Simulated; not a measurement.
# C2H7Sb at 3 levels of theory: results, times and hardware

C2H7Sb has 10 atoms, and is taken here as neutral and with spin multiplicity 3, which need not be its ground state. A run at the PBE0-D4/def2-TZVP level (154 basis functions) took 7.5 s, on 2 threads of an Arm Neoverse V1. Every run below took under a minute.

Neighbour distances: C–Sb 2.19 Å, C–C 1.52 Å, Sb–H 1.72 Å, C–H 1.10 Å. Single points, computed with an electronic-structure code. Settings: def2-TZVP (154 functions); unrestricted; no search from other starts; core potential. Each run used 2 threads of an Arm Neoverse V1.
- PBE-D4 (started from an earlier run): 4.5 s; energy −320.40114 hartree
- r²SCAN-D4 (started from an earlier run): 10 s; energy −320.56101 hartree
- PBE0-D4: 7.5 s; energy −320.42696 hartree

No ratio to PBE-D4 is drawn for r²SCAN-D4 or PBE0-D4, because of different settings or a start from an earlier run.

The PBE0-D4 run was launched with `dft run in.yaml --threads 2 --pin off --events-out ev --progress --plain --max-ram 4352MiB`.

Times are wall-clock times, each measured once on a shared host, where other jobs can slow it. The times of the program are those of a development build of December 2026. Results belong to these settings; their convergence is not shown here.
